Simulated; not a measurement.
# How long does r²SCAN take for CH4GeNZn?

CH4GeNZn (SMILES [CH3][Zn][Ge]#[NH+]) has 8 atoms, and is taken here with a charge of +1 and with spin multiplicity 1. A run at the r²SCAN-D4/def2-SVP level (111 basis functions) finished in 0.97 s, on 2 threads of an Intel Xeon 6975P-C (Granite Rapids). Every run below took under ten seconds.

Neighbour distances include: Zn–Ge 2.77 Å, Ge–N 1.63 Å, Zn–C 2.00 Å, N–H 1.01 Å. Single points, run with an electronic-structure code. Each one ran with 2 threads of an Intel Xeon 6975P-C (Granite Rapids).

| Method | Basis | Energy (hartree) | HOMO–LUMO gap (eV) | Wall time | Notes |
| --- | --- | --- | --- | --- | --- |
| r²SCAN-D4 | def2-SVP (111 functions) | −3950.69778 | 3.43 | 0.97 s | no search from other starts |
| HF | STO-3G (50 functions) | −3902.28855 | – | 0.82 s |  |

No cost ratio is given, since the runs differ in settings.

The r²SCAN-D4/def2-SVP run was launched with `dft run input.yaml --threads 2 --pin off --max-ram 4350MiB --events-out events.jsonl --progress --plain --runs-dir runs`.

Times are wall-clock times, each measured once on a shared host, where other jobs can slow it. The program was a development build of December 2026, and later builds may differ in speed. Unless noted, its times include a search for a lower state from other starts. The results hold for the settings shown, and need not be converged.
